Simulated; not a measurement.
# Timings for CInOSi: HF and r²SCAN

CInOSi (SMILES [O-][Si]1=[C-][In+]1) has 4 atoms, and is taken here with a charge of −1 and with spin multiplicity 3, which need not be its ground state. A run at the r²SCAN-D4/def2-SVPD level (99 basis functions) needed 14 s, on 1 thread of an AMD EPYC (Zen 3). Every run below took under a minute.

Neighbour distances: In–Si 2.71 Å, In–C 2.31 Å, Si–O 1.55 Å, Si–C 1.86 Å. Single points, run with an electronic-structure code. Settings: unrestricted. Hardware for each run: 1 thread of an AMD EPYC (Zen 3).

| Method | Basis | Energy (hartree) | Wall time | Notes |
| --- | --- | --- | --- | --- |
| r²SCAN-D4 | def2-SVPD (99 functions) | −592.72391 | 14 s | no search from other starts; core potential |
| HF | STO-3G (46 functions) | −6079.35101 | 28 s |  |

No ratio is drawn from the two times, since the runs differ in settings. The highest filled level lies above zero in at least one run, where the extra charge is then held only by the finite basis. ⟨S²⟩ of the unrestricted determinant reaches 2.48, against 2.00 for a pure spin state.

The r²SCAN-D4/def2-SVPD run was launched with `dft run input.yaml --threads 1 --pin off --max-ram 2610MiB --events-out events.jsonl --progress --plain --runs-dir runs`.

Each time is the wall time of a single run on a shared host, where other jobs can slow it. The program was a development build of December 2026, and later builds may differ in speed. Unless noted, its times include a search for a lower state from other starts. Results belong to these settings; their convergence is not shown here.
